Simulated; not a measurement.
GeCl2 at 2 levels of theory: results, times and hardware

The system is a crystal of composition GeCl2. A run at the r²SCAN level (3 atoms, 6×6×6 k mesh) took 1.8 s, on 1 thread of an AMD EPYC 9R45 (Zen 5), building on an earlier run. Every run below took under ten seconds.

Cell: 3 atoms, space group Fm-3m, edges of 4.681 Å, angles of 60°, 24.17 Å³ per atom. Single points with analysis of states, computed with an electronic-structure code. Settings: a 6×6×6 k mesh; no spin polarisation; started from an earlier run. Hardware for each run: 1 thread of an AMD EPYC 9R45 (Zen 5).

Method  Basis        Gap (eV)  Wall time
PBE     PAW, 420 eV  2.67      0.90 s
r²SCAN  PAW, 500 eV  2.93      1.8 s

No cost ratio is given, since the runs differ in settings.

The r²SCAN run was launched with:
    dft run input.yaml --threads 1 --pin off --max-ram 2048MiB --backend cpu --events-out ev --progress --plain --runs-dir out

Times are wall-clock times, each measured once on a shared host, where other jobs can slow it. The program was a development build of December 2026, and later builds may differ in speed. Gaps are read on the k mesh, which can miss the band edges. Results belong to these settings; their convergence is not shown here.
